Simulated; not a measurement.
# How long does CCSD(T) take for Si3H6F2?

Si3H6F2 (SMILES F[Si](F)([SiH3])[SiH3]) has 11 atoms, and is taken here as neutral and with spin multiplicity 1. A run at the CCSD(T)/def2-TZVPP level (272 basis functions) needed 2.3 min, on 4 threads of an AMD EPYC 7B13 (Zen 3).

Neighbour distances: Si–Si 2.35 Å, Si–F 1.60 Å, Si–H 1.49 Å. Single points, computed with an electronic-structure code. Each run used 4 threads of an AMD EPYC 7B13 (Zen 3).

| Method | Basis | Energy (hartree) | Correlation energy (hartree) | HOMO–LUMO gap (eV) | Dipole (D) | Wall time | Notes |
| --- | --- | --- | --- | --- | --- | --- | --- |
| BLYP-D4 | def2-TZVPP (272 functions) | −1071.99645 | – | 5.03 | – | 1.8 s |  |
| revPBE-D4 | def2-TZVPP (272 functions) | −1071.77800 | – | 5.01 | – | 1.9 s |  |
| B97M-V | def2-TZVPP (272 functions) | −1071.71730 | – | 5.32 | – | 7.5 s |  |
| r²SCAN-D4 | def2-TZVPP (272 functions) | −1071.84986 | – | 5.43 | 1.49 | 3.9 s | also forces |
| HF | def2-TZVPD (263 functions) | −1069.41885 | – | – | – | 1.7 s |  |
| HSE06-D4 | def2-TZVPP (272 functions) | −1071.42757 | – | 6.14 | – | 3.4 s |  |
| PBE0-D4 | def2-TZVPP (272 functions) | −1071.45647 | – | 6.90 | – | 3.2 s |  |
| ωB97X-V | def2-TZVPP (272 functions) | −1071.80683 | – | 11.15 | – | 7.0 s |  |
| B2PLYP | def2-TZVPP (272 functions) | −1071.53918 | – | – | – | 5.5 s | 17 frozen orbitals |
| MP2 | def2-QZVPP (504 functions) | −1070.39921 | −0.94349 | – | – | 18 s | 17 frozen orbitals |
| RPA@PBE | def2-TZVPP (272 functions) | −1070.80734 | −1.46860 | – | – | 4.3 s | 17 frozen orbitals |
| CCSD(T) | def2-TZVPP (272 functions) | −1070.36908 | −0.95039 | – | – | 2.3 min | 17 frozen orbitals |

With matching settings and hardware, B2PLYP/def2-TZVPP took about 3.1 times as long as BLYP-D4/def2-TZVPP, RPA@PBE/def2-TZVPP about 2.4 times and CCSD(T)/def2-TZVPP about 78 times. No ratio to BLYP-D4/def2-TZVPP is drawn for r²SCAN-D4/def2-TZVPP or MP2/def2-QZVPP, since the runs differ in settings.

Neighbour distances: Si–Si 2.35 Å, Si–F 1.60 Å, Si–H 1.49 Å. The geometry need not be a minimum. Single points, computed with an electronic-structure code.

| Method | Basis | Energy (hartree) | Correlation energy (hartree) | Wall time | Hardware | Notes |
| --- | --- | --- | --- | --- | --- | --- |
| PBE-D4 | def2-TZVPP (272 functions) | −1071.36766 | – | 1.7 s | 4 threads, AMD EPYC 7R13 (Zen 3) |  |
| MP2 | def2-QZVPP (504 functions) | −1070.39921 | −0.94349 | 6.5 s | 1 × NVIDIA H100 + 4 threads, AMD EPYC 7R13 (Zen 3) | 17 frozen orbitals |
| CCSD(T) | def2-TZVPP (272 functions) | −1070.36908 | −0.95039 | 7.5 s | 1 × NVIDIA H100 + 4 threads, AMD EPYC 7R13 (Zen 3) | 17 frozen orbitals |

No ratio to PBE-D4/def2-TZVPP is drawn for MP2/def2-QZVPP or CCSD(T)/def2-TZVPP, since the runs differ in hardware or settings.

Neighbour distances at the start: Si–Si 2.35 to 2.36 Å, Si–F 1.60 to 1.61 Å, Si–H 1.48 to 1.49 Å. Geometry optimisation, computed with an electronic-structure code. Settings: def2-TZVP (209 functions). PBE0-D4 took 27 s on one NVIDIA H100 GPU and 4 threads of an AMD EPYC 7R13 (Zen 3). Result: energy −1071.45532 hartree, dipole 1.59 D.

The CCSD(T)/def2-TZVPP (CPU) run was launched with `dft run in.yaml --threads 4 --pin off --events-out ev --progress --plain --max-ram 10444MiB`.

Each time is the wall time of a single run on a host shared with other jobs, which makes it rough. Other jobs may have used the GPU too. The program was a development build of December 2026, and later builds may differ in speed. Unless noted, its times include a search for a lower state from other starts. Results belong to these settings; their convergence is not shown here.
